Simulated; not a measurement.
# HfB12 at 5 levels of theory: results, times and hardware

HfB12 has 13 atoms, and is taken here as neutral and with spin multiplicity 3, which need not be its ground state. A run at the MP2/def2-SVP level (200 basis functions) took 7.5 s, on 4 threads of an Arm Neoverse V2, building on an earlier run. Every run below took under five minutes.

Neighbour distances: Hf–B 2.43 to 2.60 Å, B–B 1.57 to 1.80 Å. Single points, run with an electronic-structure code. Settings: unrestricted; no search from other starts; core potential; started from an earlier run. Hardware for each run: 4 threads of an Arm Neoverse V2.

| Method | Basis | Energy (hartree) | Correlation energy (hartree) | Wall time | Notes |
| --- | --- | --- | --- | --- | --- |
| PBE-D4 | def2-TZVP (412 functions) | −345.72137 | – | 19 s |  |
| r²SCAN-D4 | def2-TZVP (412 functions) | −345.97535 | – | 49 s |  |
| HF | def2-TZVP (412 functions) | −343.39326 | – | 2.7 min |  |
| PBE0-D4 | def2-TZVP (412 functions) | −345.72334 | – | 52 s |  |
| MP2 | def2-SVP (200 functions) | −344.40973 | −1.33319 | 7.5 s | 12 frozen orbitals |

No ratio to PBE-D4/def2-TZVP is drawn for r²SCAN-D4/def2-TZVP, PBE0-D4/def2-TZVP or MP2/def2-SVP, because of different settings or a start from an earlier run. ⟨S²⟩ of the unrestricted determinant reaches 2.27, against 2.00 for a pure spin state.

The MP2/def2-SVP run was launched with `dft run in.yaml --threads 4 --pin off --events-out ev --progress --plain --max-ram 6963MiB`.

Times are wall-clock times, each measured once on a host shared with other jobs, which makes it rough. The program was a development build of December 2026, and later builds may differ in speed. The results hold for the settings shown, and need not be converged.
